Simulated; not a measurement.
# The cost of calculations on C2H4ClFOSi

C2H4ClFOSi (SMILES FC1(CCl)O[SiH2]1) has 10 atoms, and is taken here as neutral and with spin multiplicity 1. A run at the CCSD(T)/def2-TZVPP level (264 basis functions) finished in 4.3 min, on 4 threads of an Arm Neoverse V1. Every run below took under five minutes.

Neighbour distances include: C–Cl 1.78 Å, Si–O 1.68 Å, Si–C 1.83 Å, C–F 1.36 Å. Single points, run with an electronic-structure code. Hardware for each run: 4 threads of an Arm Neoverse V1.

| Method | Basis | Energy (hartree) | Correlation energy (hartree) | HOMO–LUMO gap (eV) | Dipole (D) | Wall time | Notes |
| --- | --- | --- | --- | --- | --- | --- | --- |
| PBE-D4 | def2-TZVPP (264 functions) | −1002.88972 | – | 4.51 | 3.77 | 3.1 s | also forces |
| r²SCAN-D4 | def2-TZVPP (264 functions) | −1003.31392 | – | 5.00 | 3.99 | 6.0 s | also forces |
| B3LYP-D4 | def2-TZVPP (264 functions) | −1003.53812 | – | 6.18 | 4.15 | 6.0 s | also forces |
| PBE0-D4 | def2-TZVPP (264 functions) | −1002.95592 | – | 6.61 | – | 3.9 s |  |
| ωB97X-V | def2-TZVPP (264 functions) | −1003.29609 | – | 10.97 | – | 9.5 s |  |
| B2PLYP | def2-TZVPP (264 functions) | −1003.06724 | – | – | – | 7.0 s | 14 frozen orbitals |
| MP2 | def2-QZVPP (488 functions) | −1002.14554 | −1.21222 | – | – | 27 s | 14 frozen orbitals |
| CCSD(T) | def2-TZVPP (264 functions) | −1002.10587 | −1.20594 | – | – | 4.3 min | 14 frozen orbitals |

At the same numerical settings on the same kind of machine, r²SCAN-D4/def2-TZVPP took about 2.0 times as long as PBE-D4/def2-TZVPP, and B3LYP-D4/def2-TZVPP about 2.0 times. No ratio to PBE-D4/def2-TZVPP is drawn for the other higher levels, since the runs differ in settings.

The CCSD(T)/def2-TZVPP run was launched with `dft run in.yaml --threads 4 --pin off --events-out ev --progress --plain --max-ram 10444MiB`.

Times are wall-clock times, each measured once on a shared host, where other jobs can slow it. The program was a development build of December 2026, and later builds may differ in speed. Unless noted, its times include a search for a lower state from other starts. The results hold for the settings shown, and need not be converged.
